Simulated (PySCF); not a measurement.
# Timings for C6H9FO: OLYP and PBE0

C6H9FO (SMILES CC(C)(C=C=O)CF) has 17 atoms, and is taken here as neutral and with spin multiplicity 1. A TDDFT calculation at the PBE0/def2-SVPD level (238 basis functions) took 40 s in PySCF, on 1 thread of an Arm Neoverse V1. Every run below took under a minute.

Neighbour distances: C–F 1.37 Å, C–O 1.17 Å, C–C 1.29 to 1.54 Å, C–H 1.08 to 1.09 Å. TDDFT calculations with polarisability, computed with PySCF 2.14.0 (with in-house routines). Settings: def2-SVPD (238 functions); density fitting. Hardware for each run: 1 thread of an Arm Neoverse V1.

| Method | Lowest singlet excitation (eV) | HOMO–LUMO gap (eV) | Wall time | Notes |
| --- | --- | --- | --- | --- |
| OLYP | 3.63 | 3.52 | 57 s | 3 singlets and 5 triplets; also fields on a grid |
| PBE0 | 3.69 | 5.83 | 40 s | 6 singlets and 2 triplets |

No cost ratio is given, since the runs differ in settings.

Times are wall-clock times, each measured once on a shared host, where other jobs can slow it. The results hold for the settings shown, and need not be converged.
